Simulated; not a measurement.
# Timings for C5H7NOSe: r²SCAN, CCSD(T) and more

C5H7NOSe (SMILES CC([SeH])c1ncco1) has 15 atoms, and is taken here as neutral and with spin multiplicity 1. A run at the CCSD(T)/def2-SVP level (165 basis functions) took 72 s, on 4 threads of an Arm Neoverse V2. Every run below took under five minutes.

Neighbour distances include: C–Se 2.01 Å, C–O 1.36 to 1.37 Å, C–N 1.30 to 1.39 Å, C–C 1.36 to 1.53 Å. Single points, run with an electronic-structure code. Each run used 4 threads of an Arm Neoverse V2.

| Method | Basis | Energy (hartree) | Correlation energy (hartree) | Wall time | Notes |
| --- | --- | --- | --- | --- | --- |
| MP2 | def2-TZVPP (363 functions) | −2724.18941 | −1.52078 | 16 s | 16 frozen orbitals |
| CCSD(T) | def2-SVP (165 functions) | −2723.35084 | −1.34597 | 72 s | 16 frozen orbitals |

No ratio is drawn from the two times, since the runs differ in settings.

Another geometry was used too. Neighbour distances include: C–Se 2.00 Å, C–O 1.35 Å, C–N 1.30 to 1.37 Å, C–C 1.36 to 1.52 Å. Single point, run with an electronic-structure code. Settings: def2-SVP (165 functions); no search from other starts. r²SCAN-D4 took 2.2 s on 4 threads of an Arm Neoverse V2. Result: energy −2725.53968 hartree.

The CCSD(T)/def2-SVP run was launched with `dft run input.yaml --threads 4 --pin off --max-ram 7830MiB --events-out events.jsonl --progress --plain --runs-dir runs`.

Each time is the wall time of a single run on a shared host, where other jobs can slow it. The times of the program are those of a development build of December 2026. Unless noted, its times include a search for a lower state from other starts. The results hold for the settings shown, and need not be converged.
